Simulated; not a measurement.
# C4H5FSe at 2 levels of theory: results, times and hardware

C4H5FSe (SMILES CC1C=C(F)[Se]1) has 11 atoms, and is taken here as neutral and with spin multiplicity 1. A run at the r²SCAN-D4/def2-SVP level (127 basis functions) needed 4.2 s, on 2 threads of an Intel Xeon at 2.7 GHz. Every run below took under ten seconds.

Neighbour distances: C–Se 1.91 to 2.04 Å, C–F 1.33 Å, C–C 1.33 to 1.51 Å, C–H 1.07 to 1.09 Å. Single points, run with an electronic-structure code. Hardware for each run: 2 threads of an Intel Xeon at 2.7 GHz.
- r²SCAN-D4 (def2-SVP, 127 functions; no search from other starts): 4.2 s; energy −2656.15135 hartree
- HF (STO-3G, 48 functions): 0.75 s; energy −2624.07804 hartree

No ratio is drawn from the two times, since the runs differ in settings.

The r²SCAN-D4/def2-SVP run was launched with `dft run input.yaml --threads 2 --pin off --max-ram 4350MiB --events-out events.jsonl --progress --plain --runs-dir runs`.

Times are wall-clock times, each measured once on a shared host, where other jobs can slow it. The program was a development build of December 2026, and later builds may differ in speed. Unless noted, its times include a search for a lower state from other starts. The results hold for the settings shown, and need not be converged.
